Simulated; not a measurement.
C2BrF3 at 2 levels of theory: results, times and hardware

C2BrF3 has 6 atoms, and is taken here with a charge of +1 and with spin multiplicity 2. A run at the LC-ωPBE/aug-pcseg-2 level (289 basis functions) took 7.5 s, on 4 threads of an Intel Xeon at 2.6 GHz. Every run below took under ten seconds.

Neighbour distances: C–Br 1.85 Å, C–F 1.31 to 1.32 Å, C–C 1.32 Å. Single points with forces, run with an electronic-structure code. Hardware for each run: 4 threads of an Intel Xeon at 2.6 GHz.

Method   Basis                        Energy (hartree)  Wall time  Notes
LC-ωPBE  aug-pcseg-2 (289 functions)  −2949.11224       7.5 s      unrestricted; density fitting
ωB97     6-31G* (102 functions)       −2949.26575       4.4 s      restricted open-shell

No cost ratio is given, since the runs differ in settings.

The LC-ωPBE/aug-pcseg-2 run was launched with:
    dft run in.yaml --threads 4 --pin off --events-out ev --progress --plain --max-ram 10444MiB

Times are wall-clock times, each measured once on a host shared with other jobs, which makes it rough. The program was a development build of December 2026, and later builds may differ in speed. Unless noted, its times include a search for a lower state from other starts. The results hold for the settings shown, and need not be converged.
